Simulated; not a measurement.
# How long does CCSD(T) take for BSO2?

BSO2 (SMILES O=BO[S-]) has 4 atoms, and is taken here with a charge of −1 and with spin multiplicity 1. A run at the CCSD(T)/def2-SVPD level (93 basis functions) finished in 18 s, on 1 thread of an Intel Xeon at 2.5 GHz (Skylake/Cascade Lake). Every run below took under a minute.

Neighbour distances: S–O 1.82 Å, B–O 1.23 to 1.30 Å. Single points, run with an electronic-structure code. Hardware for each run: 1 thread of an Intel Xeon at 2.5 GHz (Skylake/Cascade Lake).

| Method | Basis | Energy (hartree) | Correlation energy (hartree) | HOMO–LUMO gap (eV) | Wall time | Notes |
| --- | --- | --- | --- | --- | --- | --- |
| PBE0 | def2-TZVPD (163 functions) | −573.36283 | – | 4.21 | 11 s | also forces |
| MP2 | def2-TZVPPD (168 functions) | −572.86256 | −0.72934 | – | 17 s | 8 frozen orbitals |
| CCSD(T) | def2-SVPD (93 functions) | −572.43547 | −0.63519 | – | 18 s | 8 frozen orbitals |

No ratio to PBE0/def2-TZVPD is drawn for MP2/def2-TZVPPD or CCSD(T)/def2-SVPD, since the runs differ in settings. A busy host probably lengthened the run of MP2/def2-TZVPPD.

Another geometry was used too. Neighbour distances: S–O 1.76 Å, B–O 1.22 to 1.27 Å. Single point, run with an electronic-structure code. Settings: def2-SVPD (93 functions); no search from other starts. r²SCAN-D4 took 5.3 s on 1 thread of an Intel Xeon at 2.5 GHz (Skylake/Cascade Lake). Result: energy −573.24809 hartree.

A busy host probably lengthened the run of r²SCAN-D4.

The CCSD(T)/def2-SVPD run was launched with `dft run input.yaml --threads 1 --pin off --max-ram 2610MiB --events-out events.jsonl --progress --plain --runs-dir runs`.

Each time is the wall time of a single run on a shared host, where other jobs can slow it. The times of the program are those of a development build of December 2026. Unless noted, its times include a search for a lower state from other starts. Results belong to these settings; their convergence is not shown here.
